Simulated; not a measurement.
# Timings for SnGeSiH2O: HF and r²SCAN

SnGeSiH2O has 6 atoms, and is taken here as neutral and with spin multiplicity 1. A run at the r²SCAN-D4/def2-SVP level (100 basis functions) needed 7.2 s, on 1 thread of an Arm Neoverse N1. Every run below took under ten seconds.

Neighbour distances: Sn–Ge 2.54 Å, Sn–Si 2.79 Å, Ge–Si 2.29 Å, Si–O 1.51 Å. No bond of normal length joins SnGeSiO, H and H, which come within 0.80 Å. Single points, computed with an electronic-structure code. Hardware for each run: 1 thread of an Arm Neoverse N1.
- r²SCAN-D4 (def2-SVP, 100 functions; no search from other starts; core potential): 7.2 s; energy −2656.79728 hartree, HOMO–LUMO gap 1.35 eV
- HF (STO-3G, 61 functions): 6.0 s; energy −8375.44811 hartree

No cost ratio is given, since the runs differ in settings.

The r²SCAN-D4/def2-SVP run was launched with `dft run input.yaml --threads 1 --pin off --max-ram 2610MiB --events-out events.jsonl --progress --plain --runs-dir runs`.

Times are wall-clock times, each measured once on a shared host, where other jobs can slow it. The times of the program are those of a development build of December 2026. Unless noted, its times include a search for a lower state from other starts. The results hold for the settings shown, and need not be converged.
